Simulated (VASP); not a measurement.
# What PBE and r²SCAN cost for Ta5O

The system is a crystal of composition Ta5O. A run at the r²SCAN level (6 atoms, 12×12×8 k mesh) took 26 min in VASP, with 1 MPI rank on an AMD EPYC (Zen 5).

Cell: 6 atoms, space group P-62m, edges of 4.997, 4.997 and 4.789 Å, angles of 90°, 90° and 120°, 17.26 Å³ per atom. Single points with forces and stress, run with VASP 6.6.1. Settings: a 12×12×8 k mesh; no spin polarisation. Each run used 1 MPI rank on an AMD EPYC (Zen 5).

| Method | Basis | Gap (eV) | Pressure (GPa) | Largest force (eV/Å) | Wall time |
| --- | --- | --- | --- | --- | --- |
| PBE | PAW (O, Ta_pv), 600 eV | none | 0.0 | 0.003 | 5.4 min |
| r²SCAN | PAW (O, Ta_pv), 660 eV | none | −2.6 | 0.087 | 26 min |

No ratio is drawn from the two times, since the runs differ in settings. The time of r²SCAN includes a first step with PBE, which took 7.3 min.

Each step of the r²SCAN run was launched with `mpirun -np 1 vasp_std > vasp.out`.

Each time is the wall time of a single run on a host shared with other jobs, which makes it rough. Results belong to these settings; their convergence is not shown here.
